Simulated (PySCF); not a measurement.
# C7H9NS at 2 levels of theory: results, times and hardware

C7H9NS (SMILES CSc1cccc(N)c1) has 18 atoms, and is taken here as neutral and with spin multiplicity 1. An NMR calculation at the PBE0/pcSseg-1 level (205 basis functions) needed 31 s in PySCF, on 1 thread of an Arm Neoverse V2. Every run below took under a minute.

Neighbour distances include: C–S 1.76 to 1.80 Å, C–N 1.38 Å, C–C 1.39 to 1.41 Å, N–H 1.01 Å. NMR calculation, computed with PySCF 2.14.0 (with in-house routines). Settings: pcSseg-1 (205 functions); density fitting. PBE0 took 31 s on 1 thread of an Arm Neoverse V2. Result: mean C shielding 71.4 ppm, mean H shielding 27.01 ppm, HOMO–LUMO gap 5.67 eV.

The geometry is the same as above. Single point, computed with PySCF 2.14.0 (with in-house routines). Settings: def2-TZVP (339 functions); density fitting. ωB97X-D3(BJ) took 42 s on 1 thread of an Arm Neoverse V2. Result: energy −725.40957 hartree, HOMO–LUMO gap 9.73 eV, dipole 2.82 D.

Times are wall-clock times, each measured once on a shared host, where other jobs can slow it. Results belong to these settings; their convergence is not shown here.
